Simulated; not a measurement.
Ga12O17 at 2 levels of theory: results, times and hardware

The system is a supercell of composition Ga12O17 with a charge of +1 per cell. A run at the r²SCANh level (29 atoms, 1×1×1 shifted k mesh) needed 12 s, on one NVIDIA H100 GPU and 2 threads of an AMD EPYC 7R13 (Zen 3). Every run below took under a minute.

Cell: 29 atoms, edges of 9.250, 5.877 and 6.416 Å, angles of 103.3°, 103.9° and 90°, 11.34 Å³ per atom. Single points with forces, computed with an electronic-structure code. Settings: a 1×1×1 shifted k mesh; spin-polarised; total moment held. Each run used one NVIDIA H100 GPU and 2 threads of an AMD EPYC 7R13 (Zen 3).

Method   Basis                         Gap (eV)  Largest force (eV/Å)  Net moment (μB)  Wall time
PBE      PAW (an earlier set), 420 eV  0.73      1.914                 1.00             5.6 s
r²SCANh  PAW (an earlier set), 500 eV  1.84      2.526                 1.00             12 s

No ratio is drawn from the two times, since the runs differ in settings. At one k point in this cell, the results of r²SCANh may be off. The forces show that the atoms are well away from equilibrium.

Times are wall-clock times, each measured once on a shared host, where other jobs can slow it. Other jobs may have used the GPU too. The times of the program are those of a development build of December 2026. With spin, its times can include a search for a lower state. Gaps lie between the cell's highest filled and lowest empty level on the k mesh. The 1×1×1 mesh is coarse, and a denser one would cost more. Results belong to these settings; their convergence is not shown here.
